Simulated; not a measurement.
# GaSi2PH6 at 2 levels of theory: results, times and hardware

GaSi2PH6 has 10 atoms, and is taken here as neutral and with spin multiplicity 1. A run at the r²SCAN-D4/def2-SVP level (116 basis functions) needed 3.3 s, on 2 threads of an Arm Neoverse V2. Every run below took under ten seconds.

Neighbour distances: Si–P 2.10 to 2.21 Å, Si–H 1.46 to 1.51 Å. No bond of normal length joins Ga, Si2PH5 and H, which come within 2.08 Å. Single points, computed with an electronic-structure code. Hardware for each run: 2 threads of an Arm Neoverse V2.
- r²SCAN-D4 (def2-SVP, 116 functions; no search from other starts): 3.3 s; energy −2848.10496 hartree, HOMO–LUMO gap 2.24 eV
- HF (STO-3G, 51 functions): 1.8 s; energy −2812.24599 hartree

No cost ratio is given, since the runs differ in settings.

The r²SCAN-D4/def2-SVP run was launched with `dft run input.yaml --threads 2 --pin off --max-ram 4350MiB --events-out events.jsonl --progress --plain --runs-dir runs`.

Times are wall-clock times, each measured once on a host shared with other jobs, which makes it rough. The program was a development build of December 2026, and later builds may differ in speed. Unless noted, its times include a search for a lower state from other starts. Results belong to these settings; their convergence is not shown here.
